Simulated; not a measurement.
CH4GeSe at 2 levels of theory: results, times and hardware

CH4GeSe (SMILES C[Se]#[GeH]) has 7 atoms, and is taken here as neutral and with spin multiplicity 1. A run at the CCSD(T)/def2-TZVP level (151 basis functions) finished in 38 s, on 2 threads of an Intel Xeon at 2.7 GHz. Every run below took under a minute.

Neighbour distances: Ge–Se 2.34 Å, C–Se 1.97 Å, Ge–H 1.60 Å, C–H 1.09 Å. Single points, run with an electronic-structure code. Each run used 2 threads of an Intel Xeon at 2.7 GHz.

Method   Basis                       Energy (hartree)  Correlation energy (hartree)  HOMO–LUMO gap (eV)  Dipole (D)  Wall time  Notes
PBE0     def2-TZVPD (184 functions)  −4518.49100       –                             4.43                1.45        7.8 s      also forces
CCSD(T)  def2-TZVP (151 functions)   −4516.14970       −0.72714                      –                   –           38 s       19 frozen orbitals

No cost ratio is given, since the runs differ in settings.

The CCSD(T)/def2-TZVP run was launched with:
    dft run input.yaml --threads 2 --pin off --max-ram 4350MiB --events-out events.jsonl --progress --plain --runs-dir runs

Times are wall-clock times, each measured once on a host shared with other jobs, which makes it rough. The times of the program are those of a development build of December 2026. Unless noted, its times include a search for a lower state from other starts. Results belong to these settings; their convergence is not shown here.
